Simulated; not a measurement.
What PBE and r²SCAN cost for CoNiSi2

The system is a crystal of composition CoNiSi2. A run at the r²SCAN level (4 atoms, 16×14×10 k mesh) needed 3.7 min, on 4 threads of an Intel Xeon at 2.7 GHz. Every run below took under five minutes.

Cell: 4 atoms, space group Pmm2, edges of 2.910, 3.319 and 4.748 Å, angles of 90°, 11.46 Å³ per atom. Single points with forces, stress, bands on a path, DOS, Bader charges and populations, computed with an electronic-structure code. Settings: a 16×14×10 k mesh; spin-polarised. Each one ran with 4 threads of an Intel Xeon at 2.7 GHz.

Method  Basis        Gap (eV)  Pressure (GPa)  Largest force (eV/Å)  Net moment (μB)  Wall time  Notes
LDA     PAW, 420 eV  none      −11.6           0.280                 0.16             1.7 min    also fields on a grid
PBE     PAW, 420 eV  none      0.0             0.003                 0.33             88 s       started from an earlier run
r²SCAN  PAW, 500 eV  none      −5.7            0.027                 0.48             3.7 min    also fields on a grid

No ratio to PBE is drawn for r²SCAN, since the runs differ in settings.

The r²SCAN run was launched with:
    dft run input.yaml --threads 4 --pin off --max-ram 8192MiB --backend cpu --events-out ev --progress --plain --runs-dir out

Each time is the wall time of a single run on a host shared with other jobs, which makes it rough. The times of the program are those of a development build of December 2026. With spin, its times can include a search for a lower state. Some runs may not have reached the lowest state. The results hold for the settings shown, and need not be converged.
